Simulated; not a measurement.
# Ga32SnAs31: results and run times by method

The system is a supercell of composition Ga32SnAs31 with a charge of +1 per cell. A run at the HSE06 level (64 atoms, 1×1×1 shifted k mesh) needed 82 s, on one NVIDIA GB200 GPU and 8 threads of an Arm Neoverse V2. Every run below took under five minutes.

Cell: 64 atoms, edges of 11.320 Å, angles of 90°, 22.67 Å³ per atom. Single point with forces, populations and analysis of states, run with an electronic-structure code. Settings: plane waves to 420 eV with PAW; a 1×1×1 shifted k mesh; spin-polarised; symmetry off. HSE06 took 82 s on one NVIDIA GB200 GPU and 8 threads of an Arm Neoverse V2. Result: largest force 0.286 eV/Å.

At one k point in this cell, the results of HSE06 may be off.

Starting cell: 64 atoms, edges of 11.320 Å, angles of 90°, 22.67 Å³ per atom. Its atoms' positions may differ from those above. Relaxation of the atoms, computed with an electronic-structure code. Further output: populations. Settings: plane waves to 420 eV with PAW; a 1×1×1 shifted k mesh; no spin polarisation; symmetry off. PBEsol took 20 s on one NVIDIA GB300 GPU and 8 threads of an Arm Neoverse V2. Result: gap 0.09 eV.

The HSE06 run was launched with `dft run in.yaml --threads 8 --pin off --max-ram 118750MiB --runs-dir r --events-out ev --progress --plain --backend cuda --devices 0, --max-vram 170GiB`.

Times are wall-clock times, each measured once on a host shared with other jobs, which makes it rough. Other jobs may have used the GPU too. The times of the program are those of a development build of December 2026. With spin, its times can include a search for a lower state. Gaps lie between the cell's highest filled and lowest empty level on the k mesh. Results belong to these settings; their convergence is not shown here.
